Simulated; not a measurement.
# Timings for CH3AlFIn: r²SCAN, CCSD(T) and more

CH3AlFIn (SMILES [CH3][Al]([F])[In]) has 7 atoms, and is taken here as neutral and with spin multiplicity 3, which need not be its ground state. A run at the CCSD(T)/def2-SVP level (87 basis functions) needed 76 s, on 1 thread of an AMD EPYC (Zen 3). Every run below took under five minutes.

Neighbour distances: In–Al 2.73 Å, Al–F 1.68 Å, Al–C 1.96 Å, C–H 1.10 Å. Single points, run with an electronic-structure code. Settings: unrestricted; core potential. Each run used 1 thread of an AMD EPYC (Zen 3).

| Method | Basis | Energy (hartree) | Correlation energy (hartree) | Wall time | Notes |
| --- | --- | --- | --- | --- | --- |
| MP2 | def2-TZVPP (196 functions) | −571.07673 | −0.75181 | 62 s | 11 frozen orbitals |
| CCSD(T) | def2-SVP (87 functions) | −570.55010 | −0.48922 | 76 s | 11 frozen orbitals |

No ratio is drawn from the two times, since the runs differ in settings.

Another geometry was used too. Neighbour distances: In–Al 2.73 Å, Al–F 1.71 Å, Al–C 2.02 Å, C–H 1.09 Å. Single point, computed with an electronic-structure code. Settings: def2-SVP (87 functions); unrestricted; no search from other starts; core potential. r²SCAN-D4 took 11 s on 1 thread of an AMD EPYC (Zen 3). Result: energy −572.15149 hartree.

The CCSD(T)/def2-SVP run was launched with `dft run input.yaml --threads 1 --pin off --max-ram 2610MiB --events-out events.jsonl --progress --plain --runs-dir runs`.

Times are wall-clock times, each measured once on a shared host, where other jobs can slow it. The times of the program are those of a development build of December 2026. Unless noted, its times include a search for a lower state from other starts. The results hold for the settings shown, and need not be converged.
